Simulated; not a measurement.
# Timings for C3H5B: PBE and PBE0

C3H5B has 9 atoms, and is taken here as neutral and with spin multiplicity 1. A geometry optimisation at the PBE0-D4/def2-SVP level (81 basis functions) finished in 34 s, on 1 thread of an Arm Neoverse V1. Every run below took under a minute.

Neighbour distances at the start: C–C 1.19 to 1.47 Å, B–C 1.49 Å, C–H 1.07 to 1.19 Å, B–H 1.20 to 1.24 Å. Geometry optimisation, run with an electronic-structure code. Settings: def2-SVP (81 functions). PBE0-D4 took 34 s on 1 thread of an Arm Neoverse V1. Result: energy −141.81551 hartree, dipole 2.30 D.

Neighbour distances at the start: C–C 1.32 to 1.49 Å, B–C 1.35 Å, C–H 1.09 to 1.10 Å, B–H 1.15 to 1.17 Å. Geometry optimisation, run with an electronic-structure code. Settings: def2-SVP (81 functions). PBE-D4 took 7.0 s on 2 threads of an AMD EPYC 9B45 (Zen 5). Result: energy −141.77480 hartree, dipole 0.99 D.

The PBE0-D4 run was launched with `dft run input.yaml --threads 1 --pin off --max-ram 2048MiB --backend cpu --events-out ev --progress --plain --runs-dir out`.

Times are wall-clock times, each measured once on a host shared with other jobs, which makes it rough. The program was a development build of December 2026, and later builds may differ in speed. Unless noted, its times include a search for a lower state from other starts. The results hold for the settings shown, and need not be converged.
